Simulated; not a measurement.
How long does r²SCAN take for CCl4?

CCl4 has 5 atoms, and is taken here as neutral and with spin multiplicity 1. A run at the r²SCAN-D4/def2-SVP level (86 basis functions) took 8.5 s, on 1 thread of an AMD EPYC (Zen 3).

Neighbour distances: Cl–Cl 2.29 to 2.33 Å, C–Cl 1.62 to 1.67 Å. Single points, run with an electronic-structure code. Each run used 1 thread of an AMD EPYC (Zen 3).

Method     Basis                    Energy (hartree)  Wall time  Notes
r²SCAN-D4  def2-SVP (86 functions)  −1877.93631       8.5 s      no search from other starts
HF         STO-3G (41 functions)    −1855.32152       2.3 s

No ratio is drawn from the two times, since the runs differ in settings. A busy host probably lengthened the runs of r²SCAN-D4/def2-SVP and HF/STO-3G.

The r²SCAN-D4/def2-SVP run was launched with:
    dft run input.yaml --threads 1 --pin off --max-ram 2610MiB --events-out events.jsonl --progress --plain --runs-dir runs

Each time is the wall time of a single run on a host shared with other jobs, which makes it rough. The times of the program are those of a development build of December 2026. Unless noted, its times include a search for a lower state from other starts. Results belong to these settings; their convergence is not shown here.
